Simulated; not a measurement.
# C2H18N6Ni: results and run times by method

C2H18N6Ni has 27 atoms, and is taken here with a charge of +2 and with spin multiplicity 1. A run at the MP2/def2-SVP level (233 basis functions) finished in 10 s, on 4 threads of an Arm Neoverse V1, building on an earlier run. Every run below took under a minute.

Neighbour distances include: Ni–N 1.94 Å, C–N 1.17 Å, C–C 1.45 Å, N–H 1.03 to 1.05 Å. No bond of normal length joins NiN4H12, C2H3N and NH3, which come within 1.90 Å. Single points, computed with an electronic-structure code. Settings: no search from other starts; started from an earlier run. Hardware for each run: 4 threads of an Arm Neoverse V1.

| Method | Basis | Energy (hartree) | Correlation energy (hartree) | HOMO–LUMO gap (eV) | Wall time | Notes |
| --- | --- | --- | --- | --- | --- | --- |
| PBE-D4 | def2-TZVP (401 functions) | −1922.94464 | – | 1.87 | 9.0 s |  |
| r²SCAN-D4 | def2-TZVP (401 functions) | −1923.42808 | – | 2.27 | 17 s |  |
| HF | def2-TZVP (401 functions) | −1919.51387 | – | 14.24 | 37 s |  |
| PBE0-D4 | def2-TZVP (401 functions) | −1922.94928 | – | 5.86 | 21 s |  |
| r²SCAN0-D4 | def2-TZVP (401 functions) | −1923.30362 | – | 6.29 | 28 s |  |
| MP2 | def2-SVP (233 functions) | −1920.60308 | −1.75202 | – | 10 s | 13 frozen orbitals |

No ratio to PBE-D4/def2-TZVP is drawn for the higher levels, because of different settings or a start from an earlier run.

The MP2/def2-SVP run was launched with `dft run in.yaml --threads 4 --pin off --events-out ev --progress --plain --max-ram 9574MiB`.

Times are wall-clock times, each measured once on a shared host, where other jobs can slow it. The times of the program are those of a development build of December 2026. Results belong to these settings; their convergence is not shown here.
